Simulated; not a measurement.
# The cost of calculations on Rb3YP2

The system is a crystal of composition Rb3YP2. A run at the r²SCAN level (12 atoms, 6×6×6 k mesh) finished in 3.6 min, on 1 thread of an Arm Neoverse V2. Every run below took under five minutes.

Cell: 12 atoms, space group Ibam, edges of 9.389 Å, angles of 130.9°, 70.2° and 133.1°, 37.29 Å³ per atom. Single points, run with an electronic-structure code. Settings: a 6×6×6 k mesh; no spin polarisation. Each one ran with 1 thread of an Arm Neoverse V2.

| Method | Basis | Gap (eV) | Pressure (GPa) | Largest force (eV/Å) | Wall time | Notes |
| --- | --- | --- | --- | --- | --- | --- |
| PBE | PAW, 420 eV | 0.98 | – | – | 3.1 min | started from an earlier run; also bands on a path |
| r²SCAN | PAW, 500 eV | 1.33 | −0.3 | 0.044 | 3.6 min | also forces and stress |

No ratio is drawn from the two times, since the runs differ in settings.

The r²SCAN run was launched with `dft run input.yaml --threads 1 --pin off --max-ram 2560MiB --backend cpu --events-out ev --progress --plain --runs-dir out`.

Times are wall-clock times, each measured once on a host shared with other jobs, which makes it rough. The times of the program are those of a development build of December 2026. Gaps are read on the k mesh, which can miss the band edges. Results belong to these settings; their convergence is not shown here.
